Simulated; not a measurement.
# How long does r²SCAN take for C2H6BNO?

C2H6BNO (SMILES BC1(N)CO1) has 11 atoms, and is taken here as neutral and with spin multiplicity 1. A run at the r²SCAN-D4/def2-SVP level (100 basis functions) took 0.82 s, on 2 threads of an Intel Xeon 6975P-C (Granite Rapids). Every run below took under ten seconds.

Neighbour distances include: C–O 1.39 to 1.41 Å, C–N 1.43 Å, C–C 1.51 Å, B–C 1.56 Å. Single points, run with an electronic-structure code. Each one ran with 2 threads of an Intel Xeon 6975P-C (Granite Rapids).
- r²SCAN-D4 (def2-SVP, 100 functions; no search from other starts): 0.82 s; energy −234.25420 hartree, HOMO–LUMO gap 3.23 eV
- HF (STO-3G, 31 functions): 0.10 s; energy −230.18526 hartree

No ratio is drawn from the two times, since the runs differ in settings.

The r²SCAN-D4/def2-SVP run was launched with `dft run input.yaml --threads 2 --pin off --max-ram 5220MiB --events-out events.jsonl --progress --plain --runs-dir runs`.

Each time is the wall time of a single run on a shared host, where other jobs can slow it. The program was a development build of December 2026, and later builds may differ in speed. Unless noted, its times include a search for a lower state from other starts. The results hold for the settings shown, and need not be converged.
